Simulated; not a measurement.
# Timings for C4H8O3: r²SCAN and PBE0

C4H8O3 (SMILES CC(=O)OCCO) has 15 atoms, and is taken here as neutral and with spin multiplicity 3, which need not be its ground state. A run at the PBE0/def2-SVPD level (213 basis functions) finished in 11 s, on 4 threads of an Arm Neoverse V2. Every run below took under a minute.

Neighbour distances: C–O 1.22 to 1.45 Å, C–C 1.50 to 1.53 Å, O–H 0.98 Å, C–H 1.10 to 1.11 Å. Single point, run with an electronic-structure code. Settings: def2-SVPD (213 functions); unrestricted. PBE0 took 11 s on 4 threads of an Arm Neoverse V2. Result: energy −382.04565 hartree.

Another geometry was used too. Neighbour distances: C–O 1.21 to 1.43 Å, C–C 1.50 to 1.54 Å, O–H 0.97 Å, C–H 1.09 to 1.10 Å. Single point, computed with an electronic-structure code. Settings: def2-SVP (138 functions); unrestricted; no search from other starts. r²SCAN-D4 took 4.2 s on 4 threads of an Arm Neoverse V2. Result: energy −382.23308 hartree.

The PBE0/def2-SVPD run was launched with `dft run input.yaml --threads 4 --pin off --max-ram 7830MiB --events-out events.jsonl --progress --plain --runs-dir runs`.

Times are wall-clock times, each measured once on a shared host, where other jobs can slow it. The program was a development build of December 2026, and later builds may differ in speed. Unless noted, its times include a search for a lower state from other starts. The results hold for the settings shown, and need not be converged.
